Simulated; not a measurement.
# C3H5B: results and run times by method

C3H5B has 9 atoms, and is taken here as neutral and with spin multiplicity 1. A run at the CCSD(T)/def2-TZVPP level (194 basis functions) took 52 s, on 2 threads of an Arm Neoverse V2. Every run below took under a minute.

Neighbour distances include: C–C 1.29 to 1.47 Å, B–C 1.37 Å, C–H 1.08 Å, B–H 1.17 Å. No bond of normal length joins C3H3B and H2, which come within 2.78 Å. Single points, run with an electronic-structure code. Settings: def2-TZVPP (194 functions). Hardware for each run: 2 threads of an Arm Neoverse V2.

| Method | Energy (hartree) | Correlation energy (hartree) | HOMO–LUMO gap (eV) | Wall time | Notes |
| --- | --- | --- | --- | --- | --- |
| PBE-D4 | −141.81921 | – | – | 1.8 s |  |
| r²SCAN-D4 | −141.92403 | – | – | 3.7 s |  |
| B3LYP-D4 | −142.03865 | – | – | 2.2 s |  |
| PBE0-D4 | −141.83326 | – | 3.91 | 2.4 s |  |
| ωB97M-V | −141.94310 | – | – | 7.5 s |  |
| CCSD(T) | −141.67875 | −0.64394 | – | 52 s | 4 frozen orbitals |

With matching settings and hardware, r²SCAN-D4 took about 2.1 times as long as PBE-D4, ωB97M-V about 4.3 times and CCSD(T) about 29 times.

The CCSD(T) run was launched with `dft run in.yaml --threads 2 --pin off --events-out ev --progress --plain --max-ram 4352MiB`.

Each time is the wall time of a single run on a shared host, where other jobs can slow it. The program was a development build of December 2026, and later builds may differ in speed. Unless noted, its times include a search for a lower state from other starts. The results hold for the settings shown, and need not be converged.
